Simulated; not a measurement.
# The cost of calculations on NaSiH3Se

NaSiH3Se (SMILES [Na][SiH2][SeH]) has 6 atoms, and is taken here as neutral and with spin multiplicity 1. A run at the CCSD(T)/def2-TZVPP level (164 basis functions) needed 54 s, on 2 threads of an Arm Neoverse V1.

Neighbour distances: Si–Se 2.33 Å, Na–Si 2.75 Å, Se–H 1.47 Å, Si–H 1.50 Å. Single points, computed with an electronic-structure code. Settings: def2-TZVPP (164 functions). Hardware for each run: 2 threads of an Arm Neoverse V1.
- PBE-D4: 2.6 s; energy −2854.54343 hartree
- r²SCAN-D4: 5.5 s; energy −2855.09963 hartree
- B3LYP-D4: 3.6 s; energy −2855.25070 hartree
- PBE0-D4: 3.7 s; energy −2854.66442 hartree, HOMO–LUMO gap 3.78 eV
- ωB97M-V: 15 s; energy −2854.98790 hartree
- CCSD(T) (15 frozen orbitals): 54 s; energy −2853.03224 hartree, correlation energy −0.63016 hartree

With matching settings and hardware, r²SCAN-D4 took about 2.2 times as long as PBE-D4, ωB97M-V about 5.7 times and CCSD(T) about 21 times.

The CCSD(T) run was launched with `dft run in.yaml --threads 2 --pin off --events-out ev --progress --plain --max-ram 4352MiB`.

Times are wall-clock times, each measured once on a shared host, where other jobs can slow it. The program was a development build of December 2026, and later builds may differ in speed. Unless noted, its times include a search for a lower state from other starts. The results hold for the settings shown, and need not be converged.
